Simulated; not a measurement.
What PBEsol and r²SCAN cost for LaTaO4

The system is a crystal of composition LaTaO4. A relaxation of cell and atoms at the r²SCAN+rVV10 level (6 atoms, 6×6×6 k mesh) took 4.4 min, on 2 threads of an Intel Xeon at 2.5 GHz (Skylake/Cascade Lake). Every run below took under ten minutes.

Starting cell: 6 atoms, space group I-42m, edges of 4.961 Å, angles of 96.8°, 116.2° and 116.1°, 15.11 Å³ per atom. Relaxation of cell and atoms, computed with an electronic-structure code. Settings: plane waves to 500 eV with PAW; a 6×6×6 k mesh; no spin polarisation. r²SCAN+rVV10 took 4.4 min on 2 threads of an Intel Xeon at 2.5 GHz (Skylake/Cascade Lake). Result: relaxed volume 15.26 Å³/atom, gap 4.30 eV.

Starting cell: 6 atoms, space group I222, edges of 5.061 Å, angles of 128.6°, 122.7° and 80.5°, 13.70 Å³ per atom. Relaxation of cell and atoms, run with an electronic-structure code. Settings: plane waves to 420 eV with PAW; a 6×6×6 k mesh; no spin polarisation. PBEsol took 7.5 min on 2 threads of an Intel Xeon at 2.5 GHz (Skylake/Cascade Lake). Result: relaxed volume 15.11 Å³/atom, gap 3.69 eV.

The r²SCAN+rVV10 run was launched with:
    dft run input.yaml --threads 2 --pin off --max-ram 2211MiB --backend cpu --events-out ev --progress --plain --runs-dir out

Times are wall-clock times, each measured once on a host shared with other jobs, which makes it rough. The times of the program are those of a development build of December 2026. Gaps are read on the k mesh, which can miss the band edges. Results belong to these settings; their convergence is not shown here.
